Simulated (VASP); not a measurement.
# What PBE and r²SCAN cost for USi3

The system is a crystal of composition USi3. A run at the r²SCAN level (4 atoms, 8×8×8 k mesh) took 20 min in VASP, with 1 MPI rank on an AMD EPYC 7R13 (Zen 3).

Cell: 4 atoms, space group Pm-3m, edges of 4.024 Å, angles of 90°, 16.29 Å³ per atom. Single points, run with VASP 6.6.1. Settings: an 8×8×8 k mesh. Each one ran with 1 MPI rank on an AMD EPYC 7R13 (Zen 3).
- PBE (plane waves to 500 eV with PAW (Si, U); no spin polarisation): 29 s; no gap, pressure −0.3 GPa
- PBEsol (plane waves to 500 eV with PAW (Si, U); spin-polarised; also populations and fields on a grid): 69 s; no gap, pressure −4.2 GPa
- r²SCAN (plane waves to 800 eV with PAW (Si, U); spin-polarised; also populations): 20 min; no gap, pressure −1.9 GPa

No ratio to PBE is drawn for r²SCAN, since the runs differ in settings. The time of r²SCAN includes a first step with PBE, which took 4.4 min. A busy host probably lengthened the run of r²SCAN.

Each step of the r²SCAN run was launched with `mpirun -np 1 vasp_std > vasp.out`.

Times are wall-clock times, each measured once on a shared host, where other jobs can slow it. Some runs may not have reached the lowest state. Results belong to these settings; their convergence is not shown here.
